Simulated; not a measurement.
# What r²SCAN and CCSD(T) cost for C2H10OSi3

C2H10OSi3 (SMILES C=C[SiH2][SiH2][SiH2]O) has 16 atoms, and is taken here as neutral and with spin multiplicity 1. A run at the CCSD(T)/def2-SVP level (146 basis functions) took 17 s, on 2 threads of an Intel Xeon Gold 6455B (Sapphire Rapids). Every run below took under a minute.

Neighbour distances include: Si–Si 2.36 Å, Si–O 1.69 Å, Si–C 1.88 Å, C–C 1.35 Å. Single points, computed with an electronic-structure code. Hardware for each run: 2 threads of an Intel Xeon Gold 6455B (Sapphire Rapids).

| Method | Basis | Energy (hartree) | Correlation energy (hartree) | Wall time | Notes |
| --- | --- | --- | --- | --- | --- |
| MP2 | def2-TZVPP (359 functions) | −1024.27197 | −0.94107 | 11 s | 18 frozen orbitals |
| CCSD(T) | def2-SVP (146 functions) | −1023.69850 | −0.86329 | 17 s | 18 frozen orbitals |

No ratio is drawn from the two times, since the runs differ in settings.

Another geometry was used too. Neighbour distances include: Si–Si 2.31 to 2.32 Å, Si–O 1.63 Å, Si–C 1.88 Å, C–C 1.32 Å. Single point, run with an electronic-structure code. Settings: def2-SVP (146 functions); no search from other starts. r²SCAN-D4 took 1.6 s on 2 threads of an Intel Xeon Gold 6455B (Sapphire Rapids). Result: energy −1025.36970 hartree, HOMO–LUMO gap 5.32 eV.

The CCSD(T)/def2-SVP run was launched with `dft run input.yaml --threads 2 --pin off --max-ram 5220MiB --events-out events.jsonl --progress --plain --runs-dir runs`.

Times are wall-clock times, each measured once on a host shared with other jobs, which makes it rough. The times of the program are those of a development build of December 2026. Unless noted, its times include a search for a lower state from other starts. The results hold for the settings shown, and need not be converged.
